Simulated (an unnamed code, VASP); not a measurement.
# What r²SCAN cost for RbNa2I3

The system is a crystal of composition RbNa2I3. A relaxation of cell and atoms at the r²SCAN+rVV10 level (6 atoms, 6×6×6 k mesh) took 51 s in the unnamed code, on 2 threads of an AMD EPYC 7R13 (Zen 3).

Starting cell: 6 atoms, space group P6/mmm, edges of 8.143, 8.143 and 4.260 Å, angles of 90°, 90° and 120°, 40.76 Å³ per atom. Relaxation of cell and atoms, computed with the unnamed code. Settings: plane waves to 500 eV with PAW; a 6×6×6 k mesh; no spin polarisation. r²SCAN+rVV10 took 51 s on 2 threads of an AMD EPYC 7R13 (Zen 3). Result: relaxed volume 40.79 Å³/atom, gap 2.27 eV.

The cell is the same as at the start above. Single point with forces and stress, run with VASP 6.6.1. Settings: plane waves to 500 eV with PAW (I, Na_pv, Rb_sv); a 6×6×6 k mesh; no spin polarisation; PBEsol. Result: gap 1.75 eV, pressure 0.0 GPa.

The r²SCAN+rVV10 run was launched with `dft run input.yaml --threads 2 --pin off --max-ram 29491MiB --backend cpu --events-out ev --progress --plain --runs-dir out`.

Each time is the wall time of a single run on a host shared with other jobs, which makes it rough. The unnamed code was a development build of December 2026, and later builds may differ in speed. Gaps are read on the k mesh, which can miss the band edges. The results hold for the settings shown, and need not be converged.
